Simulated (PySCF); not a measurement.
C6H4FNO2: results and run times by method

C6H4FNO2 (SMILES O=[N+]([O-])c1ccccc1F) has 14 atoms, and is taken here as neutral and with spin multiplicity 1. An NMR calculation at the PBE0/pcSseg-2 level (416 basis functions) needed 2.2 min in PySCF, on 2 threads of an AMD EPYC.

Neighbour distances include: N–O 1.21 Å, C–F 1.32 Å, C–N 1.46 Å, C–C 1.38 to 1.39 Å. NMR calculations, computed with PySCF 2.14.0 (with in-house routines). Settings: pcSseg-2 (416 functions); density fitting. Each run used 2 threads of an AMD EPYC.

Method   Mean C shielding (ppm)  Mean H shielding (ppm)  HOMO–LUMO gap (eV)  Wall time  Notes
KT3      51.0                    24.05                   3.53                2.6 min
B97-2    44.7                    23.81                   5.17                2.1 min
PBE0     42.5                    23.62                   5.48                2.2 min    also field gradients
ωB97X-D  41.1                    23.70                   8.98                2.8 min

With matching settings and hardware, ωB97X-D took about 1.1 times as long as KT3. No ratio to KT3 is drawn for PBE0, since the runs differ in settings.

Times are wall-clock times, each measured once on a host shared with other jobs, which makes it rough. Results belong to these settings; their convergence is not shown here.
